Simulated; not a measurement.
# The cost of calculations on CH7SSi

CH7SSi (SMILES C[SiH2][SH2+]) has 10 atoms, and is taken here with a charge of +1 and with spin multiplicity 3, which need not be its ground state. A run at the PBE0/def2-TZVPD level (189 basis functions) needed 29 s, on 2 threads of an Arm Neoverse V1. Every run below took under a minute.

Neighbour distances include: Si–S 2.35 Å, Si–C 1.84 Å, S–H 1.36 Å, Si–H 1.48 Å. Single point, computed with an electronic-structure code. Settings: def2-TZVPD (189 functions); unrestricted. PBE0 took 29 s on 2 threads of an Arm Neoverse V1. Result: energy −729.21558 hartree.

Another geometry was used too. Neighbour distances include: Si–S 2.45 Å, Si–C 1.87 Å, S–H 1.33 Å, Si–H 1.46 Å. Single point, run with an electronic-structure code. Settings: def2-SVP (85 functions); unrestricted; no search from other starts. r²SCAN-D4 took 3.0 s on 2 threads of an Arm Neoverse V1. Result: energy −729.17671 hartree.

The PBE0/def2-TZVPD run was launched with `dft run input.yaml --threads 2 --pin off --max-ram 4350MiB --events-out events.jsonl --progress --plain --runs-dir runs`.

Times are wall-clock times, each measured once on a host shared with other jobs, which makes it rough. The program was a development build of December 2026, and later builds may differ in speed. Unless noted, its times include a search for a lower state from other starts. Results belong to these settings; their convergence is not shown here.
